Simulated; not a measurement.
# How long does CCSD(T) take for C2H7NO2?

C2H7NO2 (SMILES CC(N)(O)O) has 12 atoms, and is taken here as neutral and with spin multiplicity 1. A run at the CCSD(T)/def2-TZVPP level (253 basis functions) finished in 58 s, on 4 threads of an AMD EPYC 9R45 (Zen 5). Every run below took under a minute.

Neighbour distances include: C–O 1.41 Å, C–N 1.43 Å, C–C 1.52 Å, O–H 0.96 Å. Single points, computed with an electronic-structure code. Each one ran with 4 threads of an AMD EPYC 9R45 (Zen 5).

| Method | Basis | Energy (hartree) | Correlation energy (hartree) | HOMO–LUMO gap (eV) | Dipole (D) | Wall time | Notes |
| --- | --- | --- | --- | --- | --- | --- | --- |
| LDA | def2-TZVPP (253 functions) | −283.49625 | – | 6.20 | – | 0.60 s |  |
| revPBE-D4 | def2-TZVPP (253 functions) | −285.69182 | – | 6.22 | – | 0.85 s |  |
| B97M-V | def2-TZVPP (253 functions) | −285.70365 | – | 6.90 | – | 3.0 s |  |
| r²SCAN-D4 | def2-TZVPP (253 functions) | −285.60888 | – | 7.30 | 1.04 | 1.6 s | also forces |
| HSE06-D4 | def2-TZVPP (253 functions) | −285.43246 | – | 7.85 | – | 1.4 s |  |
| PBE0-D4 | def2-TZVPP (253 functions) | −285.44729 | – | 8.62 | – | 1.2 s |  |
| r²SCANh-D4 | def2-TZVPP (253 functions) | −285.59381 | – | 8.13 | – | 1.7 s |  |
| B2PLYP | def2-TZVPP (253 functions) | −285.54383 | – | – | – | 2.3 s | 5 frozen orbitals |
| MP2 | def2-QZVPP (495 functions) | −285.25027 | −1.11958 | – | – | 10 s | 5 frozen orbitals |
| RPA@PBE | def2-TZVPP (253 functions) | −285.70289 | −1.63882 | – | – | 2.2 s | 5 frozen orbitals |
| CCSD(T) | def2-TZVPP (253 functions) | −285.22885 | −1.11155 | – | – | 58 s | 5 frozen orbitals |

With matching settings and hardware, B2PLYP/def2-TZVPP took about 0.77 times as long as B97M-V/def2-TZVPP, RPA@PBE/def2-TZVPP about 0.73 times and CCSD(T)/def2-TZVPP about 19 times. A ratio under one can come from fewer iterations or a quieter host. No ratio to B97M-V/def2-TZVPP is drawn for MP2/def2-QZVPP, since the runs differ in settings.

The CCSD(T)/def2-TZVPP run was launched with `dft run in.yaml --threads 4 --pin off --events-out ev --progress --plain --max-ram 10444MiB`.

Each time is the wall time of a single run on a shared host, where other jobs can slow it. The times of the program are those of a development build of December 2026. Unless noted, its times include a search for a lower state from other starts. The results hold for the settings shown, and need not be converged.
